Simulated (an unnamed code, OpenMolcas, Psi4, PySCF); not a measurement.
SF: results and run times by method

SF has 2 atoms, and is taken here with a charge of +1 and with spin multiplicity 1. A run at the CCSDT/cc-pVTZ level (64 basis functions) finished in PySCF, on 1 thread of an Arm Neoverse V1.

Neighbour distances: S–F 1.59 Å. Single points, computed with the unnamed code. Each run used 1 thread of an Arm Neoverse V1.

Method    Basis                   Energy (hartree)  Correlation energy (hartree)  HOMO–LUMO gap (eV)  Wall time  Notes
PBE       cc-pVTZ (64 functions)  −497.32696        –                             –                   2.4 s
SVWN5     cc-pVTZ (64 functions)  −495.58882        –                             –                   1.5 s
r²SCAN    cc-pVTZ (64 functions)  −497.50621        –                             –                   6.6 s
HF        cc-pVTZ (64 functions)  −496.53559        –                             9.73                0.66 s
B3LYP     cc-pVTZ (64 functions)  −497.59947        –                             1.17                2.5 s
PBE0      cc-pVTZ (64 functions)  −497.34316        –                             1.67                1.8 s
ωB97M-V   cc-pVTZ (64 functions)  −497.54630        –                             6.54                13 s
B2PLYP    cc-pVTZ (64 functions)  −497.41028        –                             –                   2.4 s      6 frozen orbitals
MP2       cc-pVTZ (64 functions)  −496.93441        −0.39881                      –                   1.4 s      6 frozen orbitals
RPA@PBE0  cc-pVTZ (64 functions)  −497.10542        −0.58940                      –                   3.0 s      6 frozen orbitals
CCSD(T)   cc-pVTZ (64 functions)  −496.97486        −0.43927                      –                   2.5 s      6 frozen orbitals
full CI   STO-3G (14 functions)   −490.94357        –                             –                   0.12 s     6 frozen orbitals

At the same numerical settings on the same kind of machine, B2PLYP/cc-pVTZ took about 1.4 times as long as PBE0/cc-pVTZ, and RPA@PBE0/cc-pVTZ about 1.7 times. No ratio to PBE0/cc-pVTZ is drawn for MP2/cc-pVTZ, CCSD(T)/cc-pVTZ or full CI/STO-3G, because of different settings or searches for a lower state. MP2/cc-pVTZ gives 91 % of the correlation energy of CCSD(T)/cc-pVTZ.

The geometry is the same as above. Single points, run with PySCF 2.14.0. Settings: cc-pVTZ (64 functions). Each one ran with 1 thread of an Arm Neoverse V1.

Method   Energy (hartree)  Correlation energy (hartree)  HOMO–LUMO gap (eV)  Notes
PBE0     −497.34316        –                             1.67
B2PLYP   −497.41028        –                             –                   6 frozen orbitals
CCSD(T)  −496.97486        −0.43927                      –                   6 frozen orbitals
CCSDT    −496.98212        −0.44652                      –                   6 frozen orbitals

CCSDT lies 7.26 millihartree below CCSD(T).

The geometry is the same as above. Single points, computed with Psi4 1.11. Settings: cc-pVTZ (64 functions). Hardware for each run: 1 thread of an Intel Xeon at 2.5 GHz (Skylake/Cascade Lake).

Method      Energy (hartree)  Correlation energy (hartree)  HOMO–LUMO gap (eV)  Notes
HF          −496.53559        –                             9.73
B3LYP       −497.59947        –                             1.17                also forces
DSD-PBEP86  −497.15555        –                             –                   6 frozen orbitals; density fitting for correlation
MP2         −496.93441        −0.39881                      –                   6 frozen orbitals
MP3         −496.94073        −0.40514                      –                   6 frozen orbitals
CCSD(T)     −496.97486        −0.43927                      –                   6 frozen orbitals

MP2 gives 91 % of the correlation energy of CCSD(T).

The geometry is the same as above. Single points, run with OpenMolcas 26.06. Settings: cc-pVTZ (64 functions). Each one ran with 1 thread of an Arm Neoverse V1.

Method   Energy (hartree)  Correlation energy (hartree)  HOMO–LUMO gap (eV)  Notes
PBE      −497.32696        –                             0.97
TPSS     −497.61712        –                             0.73
HF       −496.53559        –                             9.73
B3LYP    −497.59947        –                             1.17
B2PLYP   −497.41028        –                             –                   6 frozen orbitals
MP2      −496.93441        −0.39881                      –                   6 frozen orbitals
CCSD(T)  −496.97486        −0.43927                      –                   6 frozen orbitals

MP2 gives 91 % of the correlation energy of CCSD(T).

The CCSDT/cc-pVTZ run was launched with:
    OMP_NUM_THREADS=1 python job.py

Times are wall-clock times, each measured once on a shared host, where other jobs can slow it. The times of the unnamed code are those of a development build of December 2026. Unless noted, its times include a search for a lower state from other starts. Results belong to these settings; their convergence is not shown here.
